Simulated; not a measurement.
# CH3O2 at 2 levels of theory: results, times and hardware

CH3O2 (SMILES O.[C]O) has 6 atoms, and is taken here as neutral and with spin multiplicity 2. A run at the r²SCAN-D4/def2-SVP level (57 basis functions) needed 1.9 s, on 1 thread of an Arm Neoverse V2. Every run below took under ten seconds.

Neighbour distances: C–O 1.26 Å, O–H 0.96 to 1.00 Å. No bond of normal length joins CHO and H2O, which come within 1.79 Å. Single points, run with an electronic-structure code. Settings: unrestricted. Each run used 1 thread of an Arm Neoverse V2.

| Method | Basis | Energy (hartree) | Wall time | Notes |
| --- | --- | --- | --- | --- |
| r²SCAN-D4 | def2-SVP (57 functions) | −189.97207 | 1.9 s | no search from other starts |
| HF | STO-3G (18 functions) | −186.66544 | 0.12 s |  |

No ratio is drawn from the two times, since the runs differ in settings.

The r²SCAN-D4/def2-SVP run was launched with `dft run input.yaml --threads 1 --pin off --max-ram 2610MiB --events-out events.jsonl --progress --plain --runs-dir runs`.

Times are wall-clock times, each measured once on a host shared with other jobs, which makes it rough. The times of the program are those of a development build of December 2026. Unless noted, its times include a search for a lower state from other starts. Results belong to these settings; their convergence is not shown here.
